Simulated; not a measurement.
# Timings for VHO3: PBE, RPA@PBE and more

VHO3 has 5 atoms, and is taken here as neutral and with spin multiplicity 1. A run at the RPA@PBE/def2-TZVP level (144 basis functions) finished in 3.0 s, on 4 threads of an Arm Neoverse V1, building on an earlier run. Every run below took under ten seconds.

Neighbour distances: V–O 1.59 to 1.79 Å, O–H 0.96 Å. Single points, computed with an electronic-structure code. Settings: no search from other starts. Hardware for each run: 4 threads of an Arm Neoverse V1.

| Method | Basis | Energy (hartree) | Correlation energy (hartree) | HOMO–LUMO gap (eV) | Wall time | Notes |
| --- | --- | --- | --- | --- | --- | --- |
| LDA | def2-TZVP (144 functions) | −1166.78280 | – | 2.27 | 0.65 s | started from an earlier run |
| PBE-D4 | def2-TZVP (144 functions) | −1170.06278 | – | 2.31 | 1.1 s | started from an earlier run |
| r²SCAN-D4 | def2-TZVP (144 functions) | −1170.35782 | – | 2.78 | 2.5 s | started from an earlier run |
| HF | 6-31G (56 functions) | −1167.79412 | – | 12.44 | 0.41 s |  |
| B3LYP-D4 | def2-TZVP (144 functions) | −1170.48591 | – | 4.22 | 2.7 s | started from an earlier run |
| HSE06-D4 | def2-TZVP (144 functions) | −1169.98749 | – | 4.07 | 1.7 s | started from an earlier run |
| ωB97M-V | def2-TZVP (144 functions) | −1170.31615 | – | 9.27 | 6.0 s | started from an earlier run |
| B2PLYP | def2-TZVP (144 functions) | −1170.18021 | – | – | 3.6 s | 8 frozen orbitals; started from an earlier run |
| MP2 | def2-TZVP (144 functions) | −1169.41347 | −1.34255 | – | 3.7 s | 8 frozen orbitals; started from an earlier run |
| RPA@PBE | def2-TZVP (144 functions) | −1169.78874 | −1.81978 | – | 3.0 s | 8 frozen orbitals; started from an earlier run |

No ratio to PBE-D4/def2-TZVP is drawn for the higher levels, because of a start from an earlier run.

The RPA@PBE/def2-TZVP run was launched with `dft run in.yaml --threads 4 --pin off --events-out ev --progress --plain --max-ram 3916MiB`.

Each time is the wall time of a single run on a host shared with other jobs, which makes it rough. The times of the program are those of a development build of December 2026. Results belong to these settings; their convergence is not shown here.
